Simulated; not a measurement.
# Timings for C2H7OY: PBE0 and B2GP-PLYP

C2H7OY has 11 atoms, and is taken here with a charge of +1 and with spin multiplicity 2. A run at the B2GP-PLYP/def2-mTZVPP level (130 basis functions) finished in 16 s, on 4 threads of an Arm Neoverse V1. Every run below took under a minute.

Neighbour distances: Y–O 2.00 Å, Y–C 2.36 Å, O–H 0.96 Å, C–H 1.11 Å. Single point, run with an electronic-structure code. Settings: def2-TZVPD (217 functions); unrestricted; core potential. PBE0 took 12 s on 2 threads of an Arm Neoverse V1. Result: energy −193.58638 hartree.

Another geometry was used too. Neighbour distances: Y–O 1.92 Å, Y–C 2.26 Å, O–H 0.91 Å, C–H 1.05 to 1.06 Å. The geometry need not be a minimum. Single point with forces, run with an electronic-structure code. Settings: def2-mTZVPP (130 functions); unrestricted; core potential. B2GP-PLYP (3 frozen orbitals) took 16 s on 4 threads of an Arm Neoverse V1. Result: energy −193.43858 hartree.

The B2GP-PLYP/def2-mTZVPP run was launched with `dft run in.yaml --threads 4 --pin off --events-out ev --progress --plain --max-ram 10444MiB`.

Each time is the wall time of a single run on a shared host, where other jobs can slow it. The program was a development build of December 2026, and later builds may differ in speed. Unless noted, its times include a search for a lower state from other starts. The results hold for the settings shown, and need not be converged.
